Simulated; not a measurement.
# What PBE and CCSD(T) cost for CH4NaOSi

CH4NaOSi has 8 atoms, and is taken here with a charge of +1 and with spin multiplicity 1. A run at the CCSD(T)/def2-TZVPP level (192 basis functions) finished in 47 s, on 2 threads of an Intel Xeon Platinum 8488C (Sapphire Rapids).

Neighbour distances include: Na–Si 2.85 Å, Si–C 1.73 Å, C–O 1.52 Å, Si–H 1.52 Å. Single points, run with an electronic-structure code. Settings: def2-TZVPP (192 functions). Hardware for each run: 2 threads of an Intel Xeon Platinum 8488C (Sapphire Rapids).
- PBE-D4: 1.9 s; energy −566.87984 hartree
- r²SCAN-D4: 2.9 s; energy −567.15359 hartree
- B3LYP-D4: 2.7 s; energy −567.31557 hartree
- PBE0-D4: 2.5 s; energy −566.92224 hartree, HOMO–LUMO gap 5.22 eV
- ωB97M-V: 7.0 s; energy −567.19082 hartree
- CCSD(T) (8 frozen orbitals): 47 s; energy −566.36106 hartree, correlation energy −0.75098 hartree

With matching settings and hardware, r²SCAN-D4 took about 1.5 times as long as PBE-D4, ωB97M-V about 3.7 times and CCSD(T) about 25 times.

The CCSD(T) run was launched with `dft run in.yaml --threads 2 --pin off --events-out ev --progress --plain --max-ram 4352MiB`.

Times are wall-clock times, each measured once on a host shared with other jobs, which makes it rough. The times of the program are those of a development build of December 2026. Unless noted, its times include a search for a lower state from other starts. The results hold for the settings shown, and need not be converged.
